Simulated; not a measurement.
# Timings for Cu3Si: PBEsol and r²SCAN

The system is a crystal of composition Cu3Si. A relaxation of cell and atoms at the r²SCAN level (8 atoms, 10×8×8 k mesh) took 4.4 min, on 2 threads of a virtual AMD Turin (Zen 5).

Starting cell: 8 atoms, space group Pmmn, edges of 4.058, 5.216 and 4.409 Å, angles of 90°, 11.66 Å³ per atom. Relaxation of cell and atoms, run with an electronic-structure code. Settings: plane waves to 500 eV with PAW; a 10×8×8 k mesh; no spin polarisation. r²SCAN took 4.4 min on 2 threads of a virtual AMD Turin (Zen 5). Result: relaxed volume 11.64 Å³/atom, no gap.

Starting cell: 8 atoms, space group Pmmn, edges of 4.087, 5.251 and 4.628 Å, angles of 90°, 12.42 Å³ per atom. Relaxation of cell and atoms, computed with an electronic-structure code. Settings: plane waves to 420 eV with PAW; a 6×4×4 k mesh; no spin polarisation. PBEsol took 24 s on 2 threads of an Intel Xeon 6975P-C (Granite Rapids). Result: relaxed volume 11.56 Å³/atom, no gap.

The r²SCAN run was launched with `dft run input.yaml --threads 2 --pin off --max-ram 5120MiB --backend cpu --events-out ev --progress --plain --runs-dir out`.

Each time is the wall time of a single run on a shared host, where other jobs can slow it. The program was a development build of December 2026, and later builds may differ in speed. Results belong to these settings; their convergence is not shown here.
